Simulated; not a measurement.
# FeB: results and run times by method

The system is a crystal of composition FeB. A relaxation of cell and atoms at the r²SCAN level (4 atoms, 16×16×16 k mesh) finished in 2.8 min, on 4 threads of an Arm Neoverse V2.

Starting cell: 4 atoms, space group Cmcm, edges of 4.061, 4.061 and 2.921 Å, angles of 90°, 90° and 138.1°, 8.04 Å³ per atom. Relaxations of cell and atoms, run with an electronic-structure code. Settings: spin-polarised.

| Method | Basis | k mesh | Relaxed volume (Å³/atom) | Gap (eV) | Net moment (μB) | Wall time | Hardware | Notes |
| --- | --- | --- | --- | --- | --- | --- | --- | --- |
| PBE | PAW, 420 eV | 16×16×16 | 8.01 | none | 2.76 | 8.0 min | 1 thread, Intel Xeon Platinum 8488C (Sapphire Rapids) | also populations and fields on a grid |
| PBEsol | PAW, 420 eV | 12×12×11 | 7.73 | none | 2.29 | 2.6 min | 2 threads, Arm Neoverse V1 |  |
| r²SCAN | PAW, 500 eV | 16×16×16 | 8.05 | none | 3.84 | 2.8 min | 4 threads, Arm Neoverse V2 | also populations |

No ratio to PBE is drawn for r²SCAN, since the runs differ in hardware and settings.

The r²SCAN run was launched with `dft run input.yaml --threads 4 --pin off --max-ram 8192MiB --backend cpu --events-out ev --progress --plain --runs-dir out`.

Each time is the wall time of a single run on a host shared with other jobs, which makes it rough. The program was a development build of December 2026, and later builds may differ in speed. With spin, its times can include a search for a lower state. Some runs may not have reached the lowest state. The results hold for the settings shown, and need not be converged.
